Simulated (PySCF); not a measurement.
# TmHO2: results and run times by method

TmHO2 has 4 atoms, and is taken here as neutral and with spin multiplicity 1. A run at the CAM-B3LYP level (66 basis functions) finished in 6.2 s in PySCF, on 2 threads of an Arm Neoverse V1, building on an earlier run. Every run below took under ten seconds.

Neighbour distances: Tm–O 1.81 to 2.02 Å, O–H 0.96 Å. Single points with forces, run with PySCF 2.14.0. Settings: Tm lcecp-1-SVP with ECP58, O def2-SVP, H def2-SVP (66 functions); density fitting; 12 f electrons in the core, outside the multiplicity; started from an earlier run. Each one ran with 2 threads of an Arm Neoverse V1.
- CAM-B3LYP: 6.2 s; energy −189.73671 hartree, HOMO–LUMO gap 5.97 eV, dipole 6.41 D
- ωB97X: 5.7 s; energy −189.77632 hartree, HOMO–LUMO gap 8.10 eV, dipole 6.60 D

No cost ratio is given, because of a start from an earlier run.

The CAM-B3LYP run was launched with `OMP_NUM_THREADS=2 python run.py`.

Each time is the wall time of a single run on a shared host, where other jobs can slow it. Results belong to these settings; their convergence is not shown here.
